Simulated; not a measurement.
# Timings for C2H8Ge2: HF and r²SCAN

C2H8Ge2 has 12 atoms, and is taken here as neutral and with spin multiplicity 1. A run at the r²SCAN-D4/def2-SVP level (132 basis functions) took 1.4 s, on 2 threads of an Intel Xeon 6975P-C (Granite Rapids). Every run below took under ten seconds.

Neighbour distances: Ge–C 2.02 to 2.05 Å, Ge–H 1.63 to 1.70 Å, C–H 1.09 Å. No bond of normal length joins CH4Ge and CH4Ge, which come within 2.13 Å. Single points, computed with an electronic-structure code. Each run used 2 threads of an Intel Xeon 6975P-C (Granite Rapids).

| Method | Basis | Energy (hartree) | Wall time | Notes |
| --- | --- | --- | --- | --- |
| r²SCAN-D4 | def2-SVP (132 functions) | −4234.30871 | 1.4 s | no search from other starts |
| HF | STO-3G (54 functions) | −4182.83789 | 0.24 s |  |

No cost ratio is given, since the runs differ in settings.

The r²SCAN-D4/def2-SVP run was launched with `dft run input.yaml --threads 2 --pin off --max-ram 4350MiB --events-out events.jsonl --progress --plain --runs-dir runs`.

Each time is the wall time of a single run on a shared host, where other jobs can slow it. The program was a development build of December 2026, and later builds may differ in speed. Unless noted, its times include a search for a lower state from other starts. The results hold for the settings shown, and need not be converged.
